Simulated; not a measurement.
# How long does HSE06 take for CuB31P32?

The system is a supercell of composition CuB31P32 with a charge of −1 per cell. A run at the HSE06 level (64 atoms, 1×1×1 shifted k mesh) took 5.0 min, on 7 threads of an Arm Neoverse V2. Every run below took under ten minutes.

Cell: 64 atoms, edges of 9.040 Å, angles of 90°, 11.54 Å³ per atom. Single point with forces, populations and analysis of states, run with an electronic-structure code. Settings: plane waves to 420 eV with PAW; a 1×1×1 shifted k mesh; spin-polarised; symmetry off. HSE06 took 5.0 min on 7 threads of an Arm Neoverse V2. Result: largest force 0.212 eV/Å.

At one k point in this cell, the results of HSE06 may be off.

Starting cell: 64 atoms, edges of 9.040 Å, angles of 90°, 11.54 Å³ per atom. Its atoms' positions may differ from those above. Relaxation of the atoms, computed with an electronic-structure code. Further output: populations. Settings: plane waves to 420 eV with PAW; a 1×1×1 shifted k mesh; spin-polarised; symmetry off. PBEsol took 67 s on 7 threads of an Arm Neoverse V2. Result: gap 0.16 eV, net moment 1.00 μB.

The HSE06 run was launched with `dft run in.yaml --threads 7 --pin off --max-ram 13300MiB --runs-dir r --events-out ev --progress --plain`.

Times are wall-clock times, each measured once on a shared host, where other jobs can slow it. The program was a development build of December 2026, and later builds may differ in speed. With spin, its times can include a search for a lower state. Gaps lie between the cell's highest filled and lowest empty level on the k mesh. The results hold for the settings shown, and need not be converged.
